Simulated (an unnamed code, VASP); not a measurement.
The cost of calculations on TiSn7O16

The system is an interface cell of composition TiSn7O16. A run at the HSE06 level (24 atoms, 4×4×1 k mesh) needed 2.2 min in the unnamed code, on 7 threads of an Arm Neoverse V2.

Cell: 24 atoms, edges of 4.769, 4.769 and 12.691 Å, angles of 90°. Single points with forces, populations and analysis of states, computed with the unnamed code. Settings: a 4×4×1 k mesh; no spin polarisation. Each one ran with 7 threads of an Arm Neoverse V2.

Method  Basis        Gap (eV)  Largest force (eV/Å)  Wall time
r²SCAN  PAW, 500 eV  2.03      0.207                 11 s
HSE06   PAW, 420 eV  3.09      0.198                 2.2 min

No ratio is drawn from the two times, since the runs differ in settings.

The cell is the same as above. Single points with forces and stress, run with VASP 6.6.1. Settings: no spin polarisation.

Method  Basis                         k mesh  Gap (eV)  Largest force (eV/Å)  Hardware
PBEsol  PAW (O, Sn_d, Ti_sv), 520 eV  5×5×1   1.31      0.034                 1 MPI rank, Intel Xeon
r²SCAN  PAW (O, Sn_d, Ti_sv), 580 eV  4×4×1   2.05      0.232                 1 MPI rank, Intel Xeon Platinum 8488C (Sapphire Rapids)

Each step of the r²SCAN (VASP) run was launched with:
    mpirun -np 1 vasp_std > vasp.out

Times are wall-clock times, each measured once on a shared host, where other jobs can slow it. The times of the unnamed code are those of a development build of December 2026. Gaps lie between the cell's highest filled and lowest empty level on the k mesh. The results hold for the settings shown, and need not be converged.
